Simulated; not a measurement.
Timings for C4H14Cl4N2Zr: PBE, PBE0 and more

C4H14Cl4N2Zr has 25 atoms, and is taken here with a charge of −1 and with spin multiplicity 2. A run at the PBE0-D4/def2-TZVP level (458 basis functions) needed 3.0 min, on 6 threads of an Intel Xeon at 2.5 GHz. Every run below took under five minutes.

Neighbour distances include: Zr–Cl 2.37 to 2.44 Å, Zr–N 2.49 Å, C–N 1.47 to 1.48 Å, N–H 1.02 to 1.03 Å. Single points, run with an electronic-structure code. Settings: def2-TZVP (458 functions); unrestricted; no search from other starts; core potential. Each one ran with 6 threads of an Intel Xeon at 2.5 GHz.

Method    Energy (hartree)  Wall time  Notes
PBE-D4    −2157.65630       46 s       started from an earlier run
BHLYP-D4  −2158.52202       2.5 min    started from an earlier run
PBE0-D4   −2157.82360       3.0 min

No ratio to PBE-D4 is drawn for BHLYP-D4 or PBE0-D4, because of different settings or a start from an earlier run. The highest filled level lies above zero in at least one run, where the extra charge is then held only by the finite basis.

The PBE0-D4 run was launched with:
    dft run in.yaml --threads 6 --pin off --events-out ev --progress --plain --max-ram 7833MiB

Each time is the wall time of a single run on a shared host, where other jobs can slow it. The program was a development build of December 2026, and later builds may differ in speed. Results belong to these settings; their convergence is not shown here.
